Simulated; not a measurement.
# Timings for Sn11NO24: PBE and r²SCAN

The system is a supercell of composition Sn11NO24 with a charge of +1 per cell. A run at the r²SCAN level (36 atoms, 3×3×2 k mesh) took 3.3 min, on 1 thread of an Arm Neoverse V1.

Starting cell: 36 atoms, edges of 6.701, 6.701 and 9.559 Å, angles of 90°, 11.92 Å³ per atom. Relaxation of the atoms, run with an electronic-structure code. Further output: populations, fields on a grid and field gradients. Settings: plane waves to 420 eV with PAW; a 3×3×2 k mesh; no spin polarisation. PBE took 5.3 min on 1 thread of an Arm Neoverse V1. Result: no gap.

Cell: 36 atoms, edges of 6.701, 6.701 and 9.559 Å, angles of 90°, 11.92 Å³ per atom. Its atoms' positions may differ from those above. Single point with forces, stress, populations and field gradients, run with an electronic-structure code. Settings: plane waves to 500 eV with PAW; a 3×3×2 k mesh; no spin polarisation. r²SCAN took 3.3 min on 1 thread of an Arm Neoverse V1. Result: no gap, largest force 0.237 eV/Å.

The r²SCAN run was launched with `dft run input.yaml --threads 1 --pin off --max-ram 3072MiB --backend cpu --events-out ev --progress --plain --runs-dir out`.

Times are wall-clock times, each measured once on a host shared with other jobs, which makes it rough. The times of the program are those of a development build of December 2026. The results hold for the settings shown, and need not be converged.
